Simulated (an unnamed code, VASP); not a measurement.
# The cost of calculations on Ti2Ni

The system is a crystal of composition Ti2Ni. A relaxation of cell and atoms at the r²SCAN level (6 atoms, 10×10×10 k mesh) needed 2.1 min in the unnamed code, on 1 thread of an Arm Neoverse V2.

Starting cell: 6 atoms, space group Fd-3m, edges of 5.025 Å, angles of 60°, 14.96 Å³ per atom. Relaxation of cell and atoms, run with the unnamed code. Settings: plane waves to 500 eV with PAW; a 10×10×10 k mesh; no spin polarisation. r²SCAN took 2.1 min on 1 thread of an Arm Neoverse V2. Result: relaxed volume 14.60 Å³/atom, no gap.

Starting cell: 6 atoms, space group Fd-3m, edges of 4.920 Å, angles of 60°, 14.03 Å³ per atom. Relaxation of cell and atoms, run with VASP 6.6.1. Settings: plane waves to 600 eV with PAW (Ni, Ti_sv); a 10×10×10 k mesh; no spin polarisation; PBEsol. Result: relaxed volume 14.25 Å³/atom, no gap.

A busy host probably lengthened the run of PBEsol.

The r²SCAN run was launched with `dft run input.yaml --threads 1 --pin off --max-ram 2560MiB --backend cpu --events-out ev --progress --plain --runs-dir out`.

Times are wall-clock times, each measured once on a shared host, where other jobs can slow it. The times of the unnamed code are those of a development build of December 2026. Results belong to these settings; their convergence is not shown here.
